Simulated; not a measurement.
# What PBE and BHLYP cost for SnSiH8O

SnSiH8O has 11 atoms, and is taken here as neutral and with spin multiplicity 1. A geometry optimisation at the BHLYP-D4/def2-SVP level (98 basis functions) finished in 44 s, on 2 threads of an Intel Xeon Platinum 8488C (Sapphire Rapids).

Neighbour distances at the start: Si–O 1.66 Å, Sn–H 1.70 Å, Si–H 1.47 to 1.48 Å, O–H 0.96 Å. No bond of normal length joins SnH4 and SiH4O, which come within 1.92 Å. Geometry optimisation, computed with an electronic-structure code. Settings: def2-SVP (98 functions); core potential. BHLYP-D4 took 44 s on 2 threads of an Intel Xeon Platinum 8488C (Sapphire Rapids). Result: energy −583.54766 hartree, dipole 1.81 D.

Neighbour distances at the start: Si–O 1.69 Å, Sn–H 1.72 to 1.74 Å, Si–H 1.50 to 1.51 Å, O–H 0.99 Å. No bond of normal length joins SnH4 and SiH4O, which come within 1.86 Å. Geometry optimisation, computed with an electronic-structure code. Settings: def2-SVP (98 functions); core potential. PBE took 20 s on 2 threads of an Intel Xeon Platinum 8375C (Ice Lake). Result: energy −583.38914 hartree, dipole 1.29 D.

The BHLYP-D4 run was launched with `dft run input.yaml --threads 2 --pin off --max-ram 3072MiB --backend cpu --events-out ev --progress --plain --runs-dir out`.

Times are wall-clock times, each measured once on a host shared with other jobs, which makes it rough. The program was a development build of December 2026, and later builds may differ in speed. Unless noted, its times include a search for a lower state from other starts. Results belong to these settings; their convergence is not shown here.
